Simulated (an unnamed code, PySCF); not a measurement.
# C3H4F2S at 4 levels of theory: results, times and hardware

C3H4F2S (SMILES FC1(F)CSC1) has 10 atoms, and is taken here as neutral and with spin multiplicity 1. A run at the CCSD(T)/def2-SVP level (108 basis functions) needed 6.3 s in the unnamed code, on 2 threads of an Intel Xeon.

Neighbour distances: C–S 1.84 Å, C–F 1.35 Å, C–C 1.53 Å, C–H 1.10 Å. Single points, computed with the unnamed code. Each run used 2 threads of an Intel Xeon.
- MP2 (def2-TZVPP, 253 functions; 10 frozen orbitals): 7.2 s; energy −713.62452 hartree, correlation energy −1.15964 hartree
- CCSD(T) (def2-SVP, 108 functions; 10 frozen orbitals): 6.3 s; energy −712.91119 hartree, correlation energy −0.96872 hartree

No ratio is drawn from the two times, since the runs differ in settings.

Another geometry was used too. Neighbour distances: C–S 1.83 Å, C–F 1.36 Å, C–C 1.52 Å, C–H 1.09 Å. TDDFT calculation with polarisability and fields on a grid, computed with PySCF 2.14.0 (with in-house routines). Settings: def2-SVPD (165 functions); density fitting; PBE0 (6 singlets and 2 triplets). Result: lowest singlet excitation 4.84 eV, HOMO–LUMO gap 6.64 eV.

Neighbour distances: C–S 1.83 Å, C–F 1.36 Å, C–C 1.52 Å, C–H 1.09 Å. Single point, computed with the unnamed code. Settings: def2-SVP (108 functions); no search from other starts. r²SCAN-D4 took 3.6 s on 2 threads of an Intel Xeon. Result: energy −714.03749 hartree.

The CCSD(T)/def2-SVP run was launched with `dft run input.yaml --threads 2 --pin off --max-ram 4350MiB --events-out events.jsonl --progress --plain --runs-dir runs`.

Times are wall-clock times, each measured once on a shared host, where other jobs can slow it. The times of the unnamed code are those of a development build of December 2026. Unless noted, its times include a search for a lower state from other starts. The results hold for the settings shown, and need not be converged.
